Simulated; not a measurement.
# How long does CCSD(T) take for C4H8S?

C4H8S (SMILES C=CC(C)S) has 13 atoms, and is taken here as neutral and with spin multiplicity 1. A run at the CCSD(T)/def2-TZVPP level (278 basis functions) took 2.8 min, on 4 threads of an Arm Neoverse V2. Every run below took under five minutes.

Neighbour distances: C–S 1.83 Å, C–C 1.33 to 1.51 Å, S–H 1.34 Å, C–H 1.08 to 1.10 Å. Single points, run with an electronic-structure code. Hardware for each run: 4 threads of an Arm Neoverse V2.

| Method | Basis | Energy (hartree) | Correlation energy (hartree) | HOMO–LUMO gap (eV) | Dipole (D) | Wall time | Notes |
| --- | --- | --- | --- | --- | --- | --- | --- |
| PBE-D4 | def2-TZVPP (278 functions) | −555.09594 | – | 4.52 | 1.25 | 2.4 s | also forces |
| r²SCAN-D4 | def2-TZVPP (278 functions) | −555.35433 | – | 4.99 | 1.35 | 4.3 s | also forces |
| PBE0-D4 | def2-TZVPP (278 functions) | −555.15275 | – | 6.74 | – | 2.5 s |  |
| ωB97M-V | def2-TZVPP (278 functions) | −555.37020 | – | 11.05 | 1.30 | 10 s | also forces |
| ωB97X-V | def2-TZVPP (278 functions) | −555.37456 | – | 11.34 | – | 7.0 s |  |
| B2PLYP | def2-TZVPP (278 functions) | −555.20121 | – | – | – | 5.5 s | 9 frozen orbitals |
| MP2 | def2-QZVPP (538 functions) | −554.63972 | −0.91425 | – | – | 23 s | 9 frozen orbitals |
| CCSD(T) | def2-TZVPP (278 functions) | −554.65812 | −0.95116 | – | – | 2.8 min | 9 frozen orbitals |

At the same numerical settings on the same kind of machine, r²SCAN-D4/def2-TZVPP took about 1.8 times as long as PBE-D4/def2-TZVPP, and ωB97M-V/def2-TZVPP about 4.2 times. No ratio to PBE-D4/def2-TZVPP is drawn for the other higher levels, since the runs differ in settings.

The CCSD(T)/def2-TZVPP run was launched with `dft run in.yaml --threads 4 --pin off --events-out ev --progress --plain --max-ram 10444MiB`.

Times are wall-clock times, each measured once on a host shared with other jobs, which makes it rough. The times of the program are those of a development build of December 2026. Unless noted, its times include a search for a lower state from other starts. The results hold for the settings shown, and need not be converged.
